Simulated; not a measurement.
# CH6BNaOSi: results and run times by method

CH6BNaOSi has 11 atoms, and is taken here as neutral and with spin multiplicity 1. A run at the r²SCAN-D4/def2-SVP level (105 basis functions) finished in 2.3 s, on 2 threads of an Arm Neoverse V1. Every run below took under ten seconds.

Neighbour distances include: Si–O 1.59 Å, Na–O 2.81 Å, Na–C 2.36 Å, Na–B 2.47 Å. Single points, computed with an electronic-structure code. Each one ran with 2 threads of an Arm Neoverse V1.

| Method | Basis | Energy (hartree) | Wall time | Notes |
| --- | --- | --- | --- | --- |
| r²SCAN-D4 | def2-SVP (105 functions) | −593.23971 | 2.3 s | no search from other starts |
| HF | STO-3G (39 functions) | −584.60905 | 0.18 s |  |

No ratio is drawn from the two times, since the runs differ in settings.

The r²SCAN-D4/def2-SVP run was launched with `dft run input.yaml --threads 2 --pin off --max-ram 4350MiB --events-out events.jsonl --progress --plain --runs-dir runs`.

Times are wall-clock times, each measured once on a host shared with other jobs, which makes it rough. The program was a development build of December 2026, and later builds may differ in speed. Unless noted, its times include a search for a lower state from other starts. Results belong to these settings; their convergence is not shown here.
